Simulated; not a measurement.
# How long does PBE0 take for C22H24N6Si2?

C22H24N6Si2 has 54 atoms, and is taken here with a charge of −1 and with spin multiplicity 2. A run at the PBE0-D4/def2-TZVP level (1086 basis functions) took 20 s, on one NVIDIA H100 GPU and 2 threads of an AMD EPYC 7R13 (Zen 3). Every run below took under five minutes.

Neighbour distances: Si–C 1.85 to 1.88 Å, C–N 1.32 to 1.35 Å, C–C 1.23 to 1.47 Å, C–H 1.10 Å. Single points, run with an electronic-structure code. Settings: density fitting. Each run used one NVIDIA H100 GPU and 2 threads of an AMD EPYC 7R13 (Zen 3).

| Method | Basis | Energy (hartree) | Wall time | Notes |
| --- | --- | --- | --- | --- |
| PBE-D4 | def2-TZVP (1086 functions) | −1759.09317 | 10 s | unrestricted; no search from other starts; started from an earlier run |
| B97M-V | def2-TZVP (1086 functions) | −1760.65946 | 19 s | unrestricted; no search from other starts; started from an earlier run |
| HF | ANO-RCC-VTZP (1244 functions) | −1753.82328 | 2.0 min | restricted open-shell |
| PBE0-D4 | def2-TZVP (1086 functions) | −1759.20831 | 20 s | unrestricted; no search from other starts |

No ratio to PBE-D4/def2-TZVP is drawn for B97M-V/def2-TZVP or PBE0-D4/def2-TZVP, because of different settings or a start from an earlier run.

The PBE0-D4/def2-TZVP run was launched with `dft run in.yaml --threads 2 --pin off --events-out ev --progress --plain --max-ram 22528MiB --backend cuda --devices 0, --max-vram 18GiB`.

Each time is the wall time of a single run on a shared host, where other jobs can slow it. Other jobs may have used the GPU too. The times of the program are those of a development build of December 2026. Unless noted, its times include a search for a lower state from other starts. Results belong to these settings; their convergence is not shown here.
